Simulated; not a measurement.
# AlH2Se at 6 levels of theory: results, times and hardware

AlH2Se has 4 atoms, and is taken here as neutral and with spin multiplicity 2. A run at the CCSD(T)/def2-TZVPP level (118 basis functions) took 17 s, on 2 threads of an Arm Neoverse V1. Every run below took under a minute.

Neighbour distances: Al–Se 2.59 Å, Se–H 1.49 Å. Single points, run with an electronic-structure code. Settings: def2-TZVPP (118 functions); unrestricted. Each run used 2 threads of an Arm Neoverse V1.
- PBE-D4: 7.5 s; energy −2644.62993 hartree
- r²SCAN-D4: 12 s; energy −2645.08096 hartree
- B3LYP-D4: 3.4 s; energy −2645.18874 hartree
- PBE0-D4: 3.6 s; energy −2644.72573 hartree
- ωB97M-V: 13 s; energy −2644.95987 hartree
- CCSD(T) (14 frozen orbitals): 17 s; energy −2643.24450 hartree, correlation energy −0.37746 hartree

No ratio to PBE-D4 is drawn for the higher levels, because of different settings or searches for a lower state.

The CCSD(T) run was launched with `dft run in.yaml --threads 2 --pin off --events-out ev --progress --plain --max-ram 4352MiB`.

Times are wall-clock times, each measured once on a host shared with other jobs, which makes it rough. The program was a development build of December 2026, and later builds may differ in speed. Unless noted, its times include a search for a lower state from other starts. Results belong to these settings; their convergence is not shown here.
